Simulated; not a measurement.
# What LDA and CCSD(T) cost for C2H6BO

C2H6BO (SMILES C[B]OC) has 10 atoms, and is taken here as neutral and with spin multiplicity 2. A run at the CCSD(T)/def2-TZVPP level (208 basis functions) needed 2.3 min, on 4 threads of an Arm Neoverse V2. Every run below took under five minutes.

Neighbour distances: C–O 1.42 Å, B–O 1.33 Å, B–C 1.56 Å, C–H 1.09 to 1.10 Å. Single points, computed with an electronic-structure code. Settings: unrestricted. Each run used 4 threads of an Arm Neoverse V2.

| Method | Basis | Energy (hartree) | Correlation energy (hartree) | Dipole (D) | Wall time | Notes |
| --- | --- | --- | --- | --- | --- | --- |
| LDA | def2-TZVPP (208 functions) | −178.34799 | – | – | 0.95 s |  |
| revPBE-D4 | def2-TZVPP (208 functions) | −179.89987 | – | – | 1.8 s |  |
| B97M-V | def2-TZVPP (208 functions) | −179.92562 | – | – | 6.5 s |  |
| r²SCAN-D4 | def2-TZVPP (208 functions) | −179.83561 | – | 0.95 | 3.7 s | also forces |
| HSE06-D4 | def2-TZVPP (208 functions) | −179.71494 | – | – | 2.3 s |  |
| PBE0-D4 | def2-TZVPP (208 functions) | −179.72559 | – | – | 2.0 s |  |
| r²SCAN0-D4 | def2-TZVPP (208 functions) | −179.81749 | – | – | 3.8 s |  |
| B2PLYP | def2-TZVPP (208 functions) | −179.78503 | – | – | 3.2 s | 4 frozen orbitals |
| MP2 | def2-QZVPP (408 functions) | −179.55235 | −0.70808 | – | 12 s | 4 frozen orbitals |
| RPA@PBE | def2-TZVPP (208 functions) | −179.90558 | −1.11195 | – | 3.8 s | 4 frozen orbitals |
| CCSD(T) | def2-TZVPP (208 functions) | −179.56001 | −0.72454 | – | 2.3 min | 4 frozen orbitals |

No ratio to LDA/def2-TZVPP is drawn for the higher levels, because of different settings or searches for a lower state.

The CCSD(T)/def2-TZVPP run was launched with `dft run in.yaml --threads 4 --pin off --events-out ev --progress --plain --max-ram 10444MiB`.

Each time is the wall time of a single run on a host shared with other jobs, which makes it rough. The times of the program are those of a development build of December 2026. Unless noted, its times include a search for a lower state from other starts. The results hold for the settings shown, and need not be converged.
